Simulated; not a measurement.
# C5H6N2S2: results and run times by method

C5H6N2S2 (SMILES c1nsc(SC2CC2)n1) has 15 atoms, and is taken here as neutral and with spin multiplicity 1. A run at the r²SCAN-D4/def2-SVP level (164 basis functions) finished in 0.84 s, on 4 threads of an AMD EPYC 9R45 (Zen 5). Every run below took under ten seconds.

Neighbour distances include: N–S 1.63 Å, C–S 1.72 to 1.81 Å, C–N 1.30 to 1.34 Å, C–C 1.49 to 1.50 Å. Single points, computed with an electronic-structure code. Hardware for each run: 4 threads of an AMD EPYC 9R45 (Zen 5).
- r²SCAN-D4 (def2-SVP, 164 functions; no search from other starts): 0.84 s; energy −1099.28707 hartree
- HF (STO-3G, 59 functions): 0.16 s; energy −1084.30195 hartree

No cost ratio is given, since the runs differ in settings.

The r²SCAN-D4/def2-SVP run was launched with `dft run input.yaml --threads 4 --pin off --max-ram 7830MiB --events-out events.jsonl --progress --plain --runs-dir runs`.

Each time is the wall time of a single run on a host shared with other jobs, which makes it rough. The program was a development build of December 2026, and later builds may differ in speed. Unless noted, its times include a search for a lower state from other starts. Results belong to these settings; their convergence is not shown here.
